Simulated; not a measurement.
# Li3Ag2Si3: results and run times by method

The system is a crystal of composition Li3Ag2Si3. A relaxation of cell and atoms at the r²SCAN level (16 atoms, 5×5×5 k mesh) took 15 s, on 6 threads of an AMD EPYC 9R45 (Zen 5). Every run below took under five minutes.

Starting cell: 16 atoms, space group P4_2/nnm, edges of 6.055, 6.055 and 6.164 Å, angles of 90°, 14.12 Å³ per atom. Relaxations of cell and atoms, computed with an electronic-structure code. Settings: no spin polarisation.
- PBE (plane waves to 420 eV with PAW; 4×4×4 mesh): 4.7 min on 1 thread of an Intel Xeon at 2.5 GHz (Skylake/Cascade Lake); relaxed volume 15.19 Å³/atom, no gap
- r²SCAN (plane waves to 500 eV with PAW (an earlier set); 5×5×5 mesh): 15 s on 6 threads of an AMD EPYC 9R45 (Zen 5); relaxed volume 15.07 Å³/atom, no gap

No ratio is drawn from the two times, since the runs differ in hardware and settings.

The r²SCAN run was launched with `dft run input.yaml --threads 6 --pin off --max-ram 14336MiB --backend cpu --events-out ev --progress --plain --runs-dir out`.

Times are wall-clock times, each measured once on a shared host, where other jobs can slow it. The program was a development build of December 2026, and later builds may differ in speed. The results hold for the settings shown, and need not be converged.
